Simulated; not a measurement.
What PBE and CCSD(T) cost for PdS2

PdS2 has 3 atoms, and is taken here as neutral and with spin multiplicity 3, which need not be its ground state. A run at the CCSD(T)/def2-TZVPP level (140 basis functions) finished in 48 s, on 2 threads of an Arm Neoverse V2, building on an earlier run. Every run below took under a minute.

Neighbour distances: Pd–S 2.35 Å, S–S 2.00 Å. Single points, run with an electronic-structure code. Settings: unrestricted; core potential; started from an earlier run. Hardware for each run: 2 threads of an Arm Neoverse V2.

Method     Basis                       Energy (hartree)  Correlation energy (hartree)  Wall time  Notes
PBE-D4     def2-TZVP (114 functions)   −924.03084        –                             2.4 s      no search from other starts
revPBE-D4  def2-TZVP (114 functions)   −924.27196        –                             2.4 s      no search from other starts
B97M-V     def2-TZVP (114 functions)   −924.11484        –                             10 s       no search from other starts
r²SCAN-D4  def2-TZVP (114 functions)   −924.32941        –                             7.0 s      no search from other starts
HF         def2-TZVP (114 functions)   −922.14474        –                             3.4 s      no search from other starts
B3LYP-D4   def2-TZVP (114 functions)   −924.41589        –                             3.5 s      no search from other starts
HSE06-D4   def2-TZVP (114 functions)   −924.03547        –                             3.7 s      no search from other starts
PBE0-D4    def2-TZVP (114 functions)   −924.05049        –                             4.8 s
MP2        def2-TZVP (114 functions)   −922.93695        −0.79221                      1.9 s      10 frozen orbitals; no search from other starts
RPA@PBE    def2-TZVP (114 functions)   −923.26947        −1.19798                      4.0 s      10 frozen orbitals; no search from other starts
CCSD(T)    def2-TZVPP (140 functions)  −923.16491        −1.01768                      48 s       10 frozen orbitals; no search from other starts

No ratio to PBE-D4/def2-TZVP is drawn for the higher levels, because of different settings or a start from an earlier run.

The CCSD(T)/def2-TZVPP run was launched with:
    dft run in.yaml --threads 2 --pin off --events-out ev --progress --plain --max-ram 4352MiB

Each time is the wall time of a single run on a shared host, where other jobs can slow it. The times of the program are those of a development build of December 2026. Unless noted, its times include a search for a lower state from other starts. Results belong to these settings; their convergence is not shown here.
